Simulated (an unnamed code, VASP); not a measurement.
# What PBE and HSE06 cost for Hg

The system is a periodic cell of composition Hg. A run at the HSE06 level (1 atom, 1×1×1 k mesh) needed 11 s in the unnamed code, on 4 threads of an Intel Xeon 6975P-C (Granite Rapids).

Cell: 1 atom, edges of 14.000, 14.400 and 14.800 Å, angles of 90°. Single points, run with the unnamed code. Settings: a 1×1×1 k mesh; spin-polarised; symmetry off.

| Method | Basis | Gap (eV) | Wall time | Hardware | Notes |
| --- | --- | --- | --- | --- | --- |
| PBE | PAW (another set), 420 eV | 5.76 | 7.3 s | 4 threads, Intel Xeon 6975P-C (Granite Rapids) | also fields on a grid |
| r²SCAN | PAW (another set), 500 eV | 6.42 | 6.4 min | 4 threads, Arm Neoverse V1 | also fields on a grid |
| HSE06 | PAW (another set), 420 eV | 6.36 | 11 s | 4 threads, Intel Xeon 6975P-C (Granite Rapids) | also fields on a grid |
| PBE0 | PAW (another set), 420 eV | 7.06 | 10 s | 4 threads, Intel Xeon 6975P-C (Granite Rapids) |  |

No ratio to PBE is drawn for r²SCAN, HSE06 or PBE0, because of different hardware or settings or possibly different states.

The cell is the same as above. Single points with populations, computed with VASP 6.6.1. Settings: a 1×1×1 k mesh; spin-polarised; symmetry off. Hardware for each run: 1 MPI rank on an Intel Xeon.

| Method | Basis | Gap (eV) |
| --- | --- | --- |
| PBE | PAW (Hg), 400 eV | 5.77 |
| r²SCAN | PAW (Hg), 440 eV | 6.43 |
| HSE06 | PAW (Hg), 400 eV | 6.37 |

From PBE to HSE06 the gap goes from 5.77 to 6.37 eV.

The HSE06 (unnamed code) run was launched with `dft run input.yaml --threads 4 --pin off --max-ram 10240MiB --backend cpu --events-out ev --progress --plain --runs-dir out`.

Each time is the wall time of a single run on a host shared with other jobs, which makes it rough. The times of the unnamed code are those of a development build of December 2026. With spin, its times can include a search for a lower state. Gaps lie between the cell's highest filled and lowest empty level on the k mesh. Some runs may not have reached the lowest state. Results belong to these settings; their convergence is not shown here.
